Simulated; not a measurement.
# What PBE and RPA@PBE cost for Mg9Se9

Mg9Se9 has 18 atoms, and is taken here as neutral and with spin multiplicity 1. A run at the RPA@PBE/def2-SVP level (450 basis functions) finished in 17 s, on one NVIDIA H100 GPU and 2 threads of an AMD EPYC 7R13 (Zen 3), building on an earlier run.

Neighbour distances: Mg–Se 2.40 to 2.99 Å, Mg–Mg 2.90 to 3.48 Å. Single points, run with an electronic-structure code. Settings: no search from other starts.

| Method | Basis | Energy (hartree) | Correlation energy (hartree) | HOMO–LUMO gap (eV) | Dipole (D) | Wall time | Hardware | Notes |
| --- | --- | --- | --- | --- | --- | --- | --- | --- |
| BLYP-D4 | def2-SVP (450 functions) | −23412.98038 | – | 1.37 | – | 6.5 s | 1 × NVIDIA H100 + 2 threads, AMD EPYC 7R13 (Zen 3) | density fitting; started from an earlier run |
| PBE-D4 | def2-SVP (450 functions) | −23408.28004 | – | 1.50 | 6.08 | 7.0 s | 1 × NVIDIA H100 + 2 threads, AMD EPYC 7R13 (Zen 3) | density fitting; started from an earlier run; also forces |
| r²SCAN-D4 | def2-SVP (450 functions) | −23412.37894 | – | 1.95 | – | 8.0 s | 1 × NVIDIA H100 + 2 threads, AMD EPYC 7R13 (Zen 3) | density fitting; started from an earlier run |
| HF | STO-3G (243 functions) | −23137.56825 | – | 10.02 | – | 27 s | 2 threads, AMD EPYC 7R13 (Zen 3) |  |
| PBE0-D4 | def2-SVP (450 functions) | −23409.16221 | – | 3.03 | – | 9.0 s | 1 × NVIDIA H100 + 2 threads, AMD EPYC 7R13 (Zen 3) | density fitting; started from an earlier run |
| MP2 | def2-SVP (450 functions) | −23395.42191 | −2.47211 | – | – | 15 s | 1 × NVIDIA H100 + 2 threads, AMD EPYC 7R13 (Zen 3) | 90 frozen orbitals; started from an earlier run |
| RPA@PBE | def2-SVP (450 functions) | −23396.34153 | −3.58390 | – | – | 17 s | 1 × NVIDIA H100 + 2 threads, AMD EPYC 7R13 (Zen 3) | 90 frozen orbitals; started from an earlier run |

No ratio to PBE-D4/def2-SVP is drawn for the higher levels, since the runs differ in settings.

The RPA@PBE/def2-SVP run was launched with `dft run in.yaml --threads 2 --pin off --events-out ev --progress --plain --max-ram 22528MiB --backend cuda --devices 0, --max-vram 18GiB`.

Times are wall-clock times, each measured once on a shared host, where other jobs can slow it. Other jobs may have used the GPU too. The program was a development build of December 2026, and later builds may differ in speed. The results hold for the settings shown, and need not be converged.
